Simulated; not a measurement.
# BSiHF4: results and run times by method

BSiHF4 (SMILES FB(F)[SiH](F)F) has 7 atoms, and is taken here as neutral and with spin multiplicity 3, which need not be its ground state. A run at the PBE0/def2-TZVPD level (249 basis functions) needed 45 s, on 1 thread of an AMD EPYC (Zen 3). Every run below took under a minute.

Neighbour distances: Si–F 1.62 Å, B–Si 2.03 Å, B–F 1.32 Å, Si–H 1.48 Å. Single point, run with an electronic-structure code. Settings: def2-TZVPD (249 functions); unrestricted. PBE0 took 45 s on 1 thread of an AMD EPYC (Zen 3). Result: energy −714.04278 hartree.

Another geometry was used too. Neighbour distances: Si–F 1.60 to 1.61 Å, B–Si 1.98 Å, B–F 1.31 to 1.32 Å, Si–H 1.45 Å. Single point, computed with an electronic-structure code. Settings: def2-SVP (93 functions); unrestricted; no search from other starts. r²SCAN-D4 took 10 s on 1 thread of an AMD EPYC (Zen 3). Result: energy −713.72312 hartree.

The PBE0/def2-TZVPD run was launched with `dft run input.yaml --threads 1 --pin off --max-ram 2610MiB --events-out events.jsonl --progress --plain --runs-dir runs`.

Times are wall-clock times, each measured once on a host shared with other jobs, which makes it rough. The times of the program are those of a development build of December 2026. Unless noted, its times include a search for a lower state from other starts. Results belong to these settings; their convergence is not shown here.
